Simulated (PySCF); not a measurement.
# Timings for C6H13NSi: B97-2 and PBE0

C6H13NSi (SMILES C=CCN1CCC[SiH2]1) has 21 atoms, and is taken here as neutral and with spin multiplicity 1. An NMR calculation at the PBE0/pcSseg-1 level (208 basis functions) needed 22 s in PySCF, on 1 thread of an AMD EPYC 9R45 (Zen 5). Every run below took under a minute.

Neighbour distances include: Si–N 1.74 Å, Si–C 1.89 Å, C–N 1.44 to 1.45 Å, C–C 1.33 to 1.54 Å. NMR calculations, computed with PySCF 2.14.0 (with in-house routines). Settings: pcSseg-1 (208 functions); density fitting. Each run used 1 thread of an AMD EPYC 9R45 (Zen 5).

| Method | Mean C shielding (ppm) | Mean H shielding (ppm) | HOMO–LUMO gap (eV) | Wall time | Notes |
| --- | --- | --- | --- | --- | --- |
| B97-2 | 115.5 | 28.02 | 6.14 | 20 s |  |
| PBE0 | 115.0 | 27.85 | 6.42 | 22 s | continuum solvent, cyclohexane |

No cost ratio is given, since the runs differ in settings.

Times are wall-clock times, each measured once on a host shared with other jobs, which makes it rough. The results hold for the settings shown, and need not be converged.
